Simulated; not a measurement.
# CH4ClZn: results and run times by method

CH4ClZn has 7 atoms, and is taken here as neutral and with spin multiplicity 2. A geometry optimisation at the PBE0-D4/def2-SVP level (83 basis functions) needed 15 s, on 2 threads of an Arm Neoverse V2. Every run below took under a minute.

Neighbour distances at the start: Zn–C 2.03 Å, Cl–H 1.33 Å, C–H 1.10 Å. No bond of normal length joins CH3Zn and HCl, which come within 3.44 Å. Geometry optimisation, computed with an electronic-structure code. Settings: def2-SVP (83 functions); unrestricted. PBE0-D4 took 15 s on 2 threads of an Arm Neoverse V2. Result: energy −2279.17420 hartree, dipole 1.63 D.

Neighbour distances at the start: Zn–C 2.07 Å, Cl–H 1.32 Å, C–H 1.09 Å. No bond of normal length joins CH3Zn and HCl, which come within 3.45 Å. Geometry optimisation, computed with an electronic-structure code. Settings: def2-SVP (83 functions); unrestricted. HF took 12 s on 2 threads of an Arm Neoverse V1. Result: energy −2277.04050 hartree, dipole 2.54 D.

The PBE0-D4 run was launched with `dft run input.yaml --threads 2 --pin off --max-ram 3072MiB --backend cpu --events-out ev --progress --plain --runs-dir out`.

Times are wall-clock times, each measured once on a shared host, where other jobs can slow it. The program was a development build of December 2026, and later builds may differ in speed. Unless noted, its times include a search for a lower state from other starts. Results belong to these settings; their convergence is not shown here.
